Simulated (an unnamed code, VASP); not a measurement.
# Mg3As2: results and run times by method

The system is a crystal of composition Mg3As2. A run at the HSE06 level (5 atoms, 6×6×2 k mesh) finished in 86 s in the unnamed code, on one NVIDIA H100 GPU and 1 thread of an AMD EPYC 7R13 (Zen 3).

Cell: 5 atoms, space group P-3m1, edges of 4.262, 4.262 and 6.733 Å, angles of 90°, 90° and 120°, 21.18 Å³ per atom. Single points with forces, stress and bands on a path, computed with the unnamed code. Settings: no spin polarisation.

| Method | Basis | k mesh | Gap (eV) | Pressure (GPa) | Largest force (eV/Å) | Wall time | Hardware | Notes |
| --- | --- | --- | --- | --- | --- | --- | --- | --- |
| PBE | PAW, 420 eV | 12×12×4 | 0.99 | 1.3 | 0.158 | 18 s | 1 thread, AMD EPYC 7R13 (Zen 3) |  |
| r²SCAN | PAW, 500 eV | 12×12×4 | 1.42 | 0.0 | 0.002 | 28 s | 1 thread, AMD EPYC 7R13 (Zen 3) |  |
| HSE06 | PAW, 420 eV | 6×6×2 | 1.54 | 0.1 | 0.064 | 86 s | 1 × NVIDIA H100 + 1 thread, AMD EPYC 7R13 (Zen 3) | also fields on a grid |
| PBE0 | PAW, 420 eV | 6×6×2 | 2.19 | 0.0 | 0.059 | 55 s | 1 × NVIDIA H100 + 1 thread, AMD EPYC 7R13 (Zen 3) |  |

No ratio to PBE is drawn for r²SCAN, HSE06 or PBE0, since the runs differ in hardware or settings. A busy host probably lengthened the run of HSE06.

Starting cell: 5 atoms, space group P-3m1, edges of 4.297, 4.297 and 6.760 Å, angles of 90°, 90° and 120°, 21.62 Å³ per atom. Relaxation of cell and atoms, run with VASP 6.6.1. Settings: plane waves to 660 eV with PAW (As, Mg); a 6×6×4 k mesh; no spin polarisation; r²SCAN. Result: relaxed volume 21.10 Å³/atom, gap 1.39 eV.

r²SCAN includes a first relaxation with PBE.

Each step of the r²SCAN (VASP) run was launched with `mpirun -np 1 vasp_std > vasp.out`.

Times are wall-clock times, each measured once on a host shared with other jobs, which makes it rough. Other jobs may have used the GPU too. The unnamed code was a development build of December 2026, and later builds may differ in speed. Gaps are read on the k mesh, which can miss the band edges. The results hold for the settings shown, and need not be converged.
